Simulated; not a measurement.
# What PBE and CCSD(T) cost for C6H12

C6H12 has 18 atoms, and is taken here with a charge of +1 and with spin multiplicity 2. A run at the CCSD(T)/def2-TZVPP level (354 basis functions) finished in 81 s, on one NVIDIA H100 GPU and 2 threads of an AMD EPYC 7R13 (Zen 3).

Neighbour distances: C–C 1.33 to 1.53 Å, C–H 1.09 to 1.10 Å. Single points, computed with an electronic-structure code. Settings: unrestricted. Each one ran with one NVIDIA H100 GPU and 2 threads of an AMD EPYC 7R13 (Zen 3).

| Method | Basis | Energy (hartree) | Correlation energy (hartree) | Wall time | Notes |
| --- | --- | --- | --- | --- | --- |
| PBE-D4 | def2-TZVPP (354 functions) | −235.29796 | – | 4.2 s |  |
| r²SCAN-D4 | def2-TZVPP (354 functions) | −235.47866 | – | 4.0 s |  |
| B3LYP-D4 | def2-TZVPP (354 functions) | −235.65527 | – | 3.9 s |  |
| PBE0-D4 | def2-TZVPP (354 functions) | −235.33782 | – | 3.4 s |  |
| ωB97M-V | def2-TZVPP (354 functions) | −235.48143 | – | 6.0 s |  |
| B2PLYP | def2-TZVPP (354 functions) | −235.38858 | – | 4.3 s | 6 frozen orbitals |
| MP2 | def2-QZVPP (702 functions) | −235.04336 | −1.03532 | 8.5 s | 6 frozen orbitals |
| CCSD(T) | def2-TZVPP (354 functions) | −235.08407 | −1.08719 | 81 s | 6 frozen orbitals |

No ratio to PBE-D4/def2-TZVPP is drawn for the higher levels, because of different settings or searches for a lower state.

The CCSD(T)/def2-TZVPP run was launched with `dft run in.yaml --threads 2 --pin off --events-out ev --progress --plain --max-ram 22528MiB --backend cuda --devices 0, --max-vram 18GiB`.

Each time is the wall time of a single run on a shared host, where other jobs can slow it. Other jobs may have used the GPU too. The program was a development build of December 2026, and later builds may differ in speed. Unless noted, its times include a search for a lower state from other starts. Results belong to these settings; their convergence is not shown here.
